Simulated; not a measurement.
# ZnH2SeO5: results and run times by method

The system is a crystal of composition ZnH2SeO5. A run at the r²SCAN level (18 atoms, 5×5×4 k mesh) finished in 81 s, on 1 thread of an Arm Neoverse V2. Every run below took under five minutes.

Cell: 18 atoms, space group C2/c, edges of 5.420, 5.420 and 7.760 Å, angles of 106.4°, 106.4° and 98.6°, 11.29 Å³ per atom. Single points with forces, stress, populations and field gradients, run with an electronic-structure code. Settings: a 5×5×4 k mesh; no spin polarisation. Each one ran with 1 thread of an Arm Neoverse V2.

| Method | Basis | Gap (eV) | Pressure (GPa) | Largest force (eV/Å) | Wall time |
| --- | --- | --- | --- | --- | --- |
| PBE | PAW, 420 eV | 2.74 | −0.9 | 0.242 | 39 s |
| r²SCAN | PAW, 500 eV | 3.31 | −6.7 | 0.875 | 81 s |

No ratio is drawn from the two times, since the runs differ in settings.

The r²SCAN run was launched with `dft run input.yaml --threads 1 --pin off --max-ram 2560MiB --backend cpu --events-out ev --progress --plain --runs-dir out`.

Each time is the wall time of a single run on a host shared with other jobs, which makes it rough. The times of the program are those of a development build of December 2026. Gaps are read on the k mesh, which can miss the band edges. Results belong to these settings; their convergence is not shown here.
